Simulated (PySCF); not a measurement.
# How long does PBE0 take for C2BeN2?

C2BeN2 has 5 atoms, and is taken here with a charge of +2 and with spin multiplicity 1. A run at the PBE0-D3(BJ)/def2-TZVP level (143 basis functions) finished in 2.5 s in PySCF, on 1 thread of an Arm Neoverse V2. Every run below took under ten seconds.

Neighbour distances: C–N 1.17 Å, C–C 1.36 Å, Be–N 1.56 Å. Single points, computed with PySCF 2.14.0 (with in-house routines). Settings: def2-TZVP (143 functions); density fitting. Each one ran with 1 thread of an Arm Neoverse V2.

| Method | Energy (hartree) | HOMO–LUMO gap (eV) | Wall time |
| --- | --- | --- | --- |
| LDA | −197.85201 | 3.47 | 4.9 s |
| PBE-D3(BJ) | −199.38742 | 3.19 | 5.4 s |
| TPSS-D3(BJ) | −199.67590 | 3.59 | 8.3 s |
| LC-ωPBE | −199.43895 | 10.02 | 4.7 s |
| PBE0-D3(BJ) | −199.37847 | 5.46 | 2.5 s |
| ωB97X-D3(BJ) | −199.68186 | 9.52 | 2.6 s |

With matching settings and hardware, LC-ωPBE took about 0.87 times as long as PBE-D3(BJ). A ratio under one can come from fewer iterations or a quieter host. No ratio to PBE-D3(BJ) is drawn for TPSS-D3(BJ), PBE0-D3(BJ) or ωB97X-D3(BJ), because of different settings or a very short run.

Each time is the wall time of a single run on a host shared with other jobs, which makes it rough. Results belong to these settings; their convergence is not shown here.
